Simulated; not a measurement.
# C4H9N2PSi at 2 levels of theory: results, times and hardware

C4H9N2PSi (SMILES C[SiH](C)n1cpcn1) has 17 atoms, and is taken here as neutral and with spin multiplicity 3, which need not be its ground state. A run at the CCSD(T)/def2-SVP level (165 basis functions) took 4.7 min, on 4 threads of an Arm Neoverse V1. Every run below took under five minutes.

Neighbour distances include: C–P 1.79 to 1.89 Å, Si–N 1.78 Å, Si–C 1.87 Å, N–N 1.38 Å. Single points, run with an electronic-structure code. Settings: unrestricted. Each one ran with 4 threads of an Arm Neoverse V1.

| Method | Basis | Energy (hartree) | Correlation energy (hartree) | Wall time | Notes |
| --- | --- | --- | --- | --- | --- |
| MP2 | def2-TZVPP (396 functions) | −896.60024 | −1.26486 | 38 s | 16 frozen orbitals |
| CCSD(T) | def2-SVP (165 functions) | −895.97047 | −1.15793 | 4.7 min | 16 frozen orbitals |

No cost ratio is given, since the runs differ in settings. ⟨S²⟩ of the unrestricted determinant reaches 2.31, against 2.00 for a pure spin state.

The CCSD(T)/def2-SVP run was launched with `dft run input.yaml --threads 4 --pin off --max-ram 7830MiB --events-out events.jsonl --progress --plain --runs-dir runs`.

Times are wall-clock times, each measured once on a host shared with other jobs, which makes it rough. The program was a development build of December 2026, and later builds may differ in speed. Unless noted, its times include a search for a lower state from other starts. Results belong to these settings; their convergence is not shown here.
